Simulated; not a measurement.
# GePH6F at 2 levels of theory: results, times and hardware

GePH6F has 9 atoms, and is taken here as neutral and with spin multiplicity 1. A geometry optimisation at the PBE0/def2-SVPD level (133 basis functions) finished in 35 s, on 4 threads of an Arm Neoverse V1. Every run below took under a minute.

Neighbour distances at the start: Ge–P 2.29 Å, Ge–H 1.53 to 1.54 Å, P–H 1.42 Å, F–H 0.92 Å. No bond of normal length joins GePH5 and HF, which come within 2.62 Å. Geometry optimisation, run with an electronic-structure code. Settings: def2-SVPD (133 functions). PBE0 took 35 s on 4 threads of an Arm Neoverse V1. Result: energy −2520.88004 hartree, dipole 4.00 D.

Neighbour distances at the start: Ge–P 2.29 Å, Ge–H 1.54 to 1.56 Å, P–H 1.43 Å, F–H 0.93 Å. No bond of normal length joins GePH5 and HF, which come within 2.62 Å. Geometry optimisation, run with an electronic-structure code. Settings: def2-SVP (94 functions). PBE took 4.7 s on 2 threads of an AMD EPYC 9R45 (Zen 5). Result: energy −2520.75965 hartree, dipole 2.44 D.

The PBE0/def2-SVPD run was launched with `dft run input.yaml --threads 4 --pin off --max-ram 5120MiB --backend cpu --events-out ev --progress --plain --runs-dir out`.

Each time is the wall time of a single run on a host shared with other jobs, which makes it rough. The program was a development build of December 2026, and later builds may differ in speed. Unless noted, its times include a search for a lower state from other starts. The results hold for the settings shown, and need not be converged.
